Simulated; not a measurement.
# The cost of calculations on C5H6GeN2

C5H6GeN2 (SMILES C#Cn1cn[c]([GeH3])c1) has 14 atoms, and is taken here as neutral and with spin multiplicity 1. A run at the r²SCAN-D4/def2-SVP level (160 basis functions) finished in 9.0 s, on 2 threads of an Intel Xeon at 2.5 GHz (Skylake/Cascade Lake). Every run below took under ten seconds.

Neighbour distances include: Ge–C 1.93 Å, C–N 1.30 to 1.37 Å, C–C 1.20 to 1.37 Å, Ge–H 1.49 Å. Single points, computed with an electronic-structure code. Each run used 2 threads of an Intel Xeon at 2.5 GHz (Skylake/Cascade Lake).
- r²SCAN-D4 (def2-SVP, 160 functions; no search from other starts): 9.0 s; energy −2379.87958 hartree, HOMO–LUMO gap 4.89 eV
- HF (STO-3G, 59 functions): 2.0 s; energy −2349.65219 hartree

No cost ratio is given, since the runs differ in settings.

The r²SCAN-D4/def2-SVP run was launched with `dft run input.yaml --threads 2 --pin off --max-ram 5220MiB --events-out events.jsonl --progress --plain --runs-dir runs`.

Times are wall-clock times, each measured once on a host shared with other jobs, which makes it rough. The times of the program are those of a development build of December 2026. Unless noted, its times include a search for a lower state from other starts. The results hold for the settings shown, and need not be converged.
